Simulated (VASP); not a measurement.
# The cost of calculations on Ga3Al5As8

The system is an interface cell of composition Ga3Al5As8. A run at the HSE06 level (16 atoms, 4×4×1 k mesh) finished in 14 min in VASP, on one NVIDIA H100 GPU and 4 MPI ranks on an AMD EPYC 7R13 (Zen 3).

Cell: 16 atoms, edges of 3.989, 3.989 and 26.326 Å, angles of 90°, 90° and 120°. Single points with forces and stress, computed with VASP 6.6.1. Settings: plane waves to 400 eV with PAW (Al, As, Ga_d); no spin polarisation.

| Method | k mesh | Gap (eV) | Largest force (eV/Å) | Wall time | Hardware | Notes |
| --- | --- | --- | --- | --- | --- | --- |
| PBEsol | 6×6×1 | 0.88 | 0.013 | 2.3 min | 1 MPI rank, Intel Xeon | also fields on a grid |
| HSE06 | 4×4×1 | 1.75 | 0.065 | 14 min | 1 × NVIDIA H100 + 4 MPI ranks, AMD EPYC 7R13 (Zen 3) | PRECFOCK = Fast |

No cost ratio is given, since the runs differ in hardware and settings. The time of HSE06 includes a first step with PBE, which took 49 s. A busy host probably lengthened the run of HSE06.

Each step of the HSE06 run was launched with `mpirun -np 4 vasp_std > vasp.out`.

Times are wall-clock times, each measured once on a host shared with other jobs, which makes it rough. Other jobs may have used the GPU too. Gaps lie between the cell's highest filled and lowest empty level on the k mesh. Results belong to these settings; their convergence is not shown here.
